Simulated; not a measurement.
# The cost of calculations on C5H7PSSi

C5H7PSSi (SMILES [SiH3]c1ccc(S)cp1) has 15 atoms, and is taken here as neutral and with spin multiplicity 1. A run at the CCSD(T)/def2-SVP level (159 basis functions) needed 1.8 min, on 2 threads of an Intel Xeon at 2.5 GHz (Skylake/Cascade Lake).

Neighbour distances include: C–S 1.78 Å, C–P 1.75 to 1.76 Å, Si–C 1.89 Å, C–C 1.40 to 1.41 Å. Single points, run with an electronic-structure code. Hardware for each run: 2 threads of an Intel Xeon at 2.5 GHz (Skylake/Cascade Lake).
- PBE0 (def2-SVPD, 231 functions; also forces): 27 s; energy −1222.69372 hartree, HOMO–LUMO gap 4.93 eV, dipole 2.16 D
- MP2 (def2-TZVPP, 379 functions; 20 frozen orbitals): 73 s; energy −1221.93230 hartree, correlation energy −1.24116 hartree
- CCSD(T) (def2-SVP, 159 functions; 20 frozen orbitals): 1.8 min; energy −1221.23935 hartree, correlation energy −1.11590 hartree

No ratio to PBE0/def2-SVPD is drawn for MP2/def2-TZVPP or CCSD(T)/def2-SVP, since the runs differ in settings.

Another geometry was used too. Neighbour distances include: C–S 1.78 Å, C–P 1.73 to 1.75 Å, Si–C 1.89 Å, C–C 1.38 to 1.39 Å. Single point, run with an electronic-structure code. Settings: def2-SVP (159 functions); no search from other starts. r²SCAN-D4 took 7.5 s on 2 threads of an Intel Xeon at 2.5 GHz (Skylake/Cascade Lake). Result: energy −1223.11077 hartree, HOMO–LUMO gap 3.47 eV.

The CCSD(T)/def2-SVP run was launched with `dft run input.yaml --threads 2 --pin off --max-ram 5220MiB --events-out events.jsonl --progress --plain --runs-dir runs`.

Times are wall-clock times, each measured once on a host shared with other jobs, which makes it rough. The times of the program are those of a development build of December 2026. Unless noted, its times include a search for a lower state from other starts. Results belong to these settings; their convergence is not shown here.
